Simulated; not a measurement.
How long does r²SCAN take for RbZn4As3?

The system is a crystal of composition RbZn4As3. A relaxation of cell and atoms at the r²SCAN level (8 atoms, 6×6×4 k mesh) finished in 1.8 min, on 2 threads of an Arm Neoverse V1.

Starting cell: 8 atoms, space group P4/mmm, edges of 4.171, 4.171 and 10.355 Å, angles of 90°, 22.52 Å³ per atom. Relaxations of cell and atoms, computed with an electronic-structure code. Settings: no spin polarisation.

Method  Basis                         k mesh   Relaxed volume (Å³/atom)  Gap (eV)  Wall time  Hardware
PBE     PAW, 420 eV                   10×10×4  23.27                     none      5.7 min    1 thread, Arm Neoverse V1
r²SCAN  PAW (an earlier set), 500 eV  6×6×4    22.40                     0.29      1.8 min    2 threads, Arm Neoverse V1

No cost ratio is given, since the runs differ in hardware and settings.

The r²SCAN run was launched with:
    dft run input.yaml --threads 2 --pin off --max-ram 5632MiB --backend cpu --events-out ev --progress --plain --runs-dir out

Each time is the wall time of a single run on a host shared with other jobs, which makes it rough. The times of the program are those of a development build of December 2026. Gaps are read on the k mesh, which can miss the band edges. Results belong to these settings; their convergence is not shown here.
